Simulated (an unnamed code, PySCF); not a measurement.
# Timings for C4H9OP: r²SCAN, CCSD(T) and more

C4H9OP (SMILES C=CP(C)(C)=O) has 15 atoms, and is taken here as neutral and with spin multiplicity 1. A run at the CCSD(T)/def2-SVP level (133 basis functions) took 17 s in the unnamed code, on 4 threads of an Arm Neoverse V1.

Neighbour distances: P–O 1.50 Å, C–P 1.82 to 1.83 Å, C–C 1.34 Å, C–H 1.09 to 1.10 Å. Single points, computed with the unnamed code. Each one ran with 4 threads of an Arm Neoverse V1.
- MP2 (def2-TZVPP, 323 functions; 10 frozen orbitals): 6.9 s; energy −573.51735 hartree, correlation energy −1.07246 hartree
- CCSD(T) (def2-SVP, 133 functions; 10 frozen orbitals): 17 s; energy −572.98951 hartree, correlation energy −0.95492 hartree

No cost ratio is given, since the runs differ in settings.

Another geometry was used too. Neighbour distances: P–O 1.48 Å, C–P 1.68 to 1.87 Å, C–C 1.36 Å, C–H 1.07 to 1.28 Å. TDDFT calculation with polarisability, run with PySCF 2.14.0 (with in-house routines). Settings: def2-SVPD (199 functions); density fitting; B3LYP (5 singlets and 2 triplets) on 1 thread of an Arm Neoverse V1. Result: lowest singlet excitation 5.38 eV, HOMO–LUMO gap 6.33 eV.

Another geometry was used too. Neighbour distances: P–O 1.47 Å, C–P 1.82 to 1.84 Å, C–C 1.32 Å, C–H 1.08 to 1.09 Å. Single point, run with the unnamed code. Settings: def2-SVP (133 functions); no search from other starts. r²SCAN-D4 took 1.6 s on 4 threads of an Arm Neoverse V1. Result: energy −573.97586 hartree.

The CCSD(T)/def2-SVP run was launched with `dft run input.yaml --threads 4 --pin off --max-ram 7830MiB --events-out events.jsonl --progress --plain --runs-dir runs`.

Times are wall-clock times, each measured once on a shared host, where other jobs can slow it. The unnamed code was a development build of December 2026, and later builds may differ in speed. Unless noted, its times include a search for a lower state from other starts. Results belong to these settings; their convergence is not shown here.
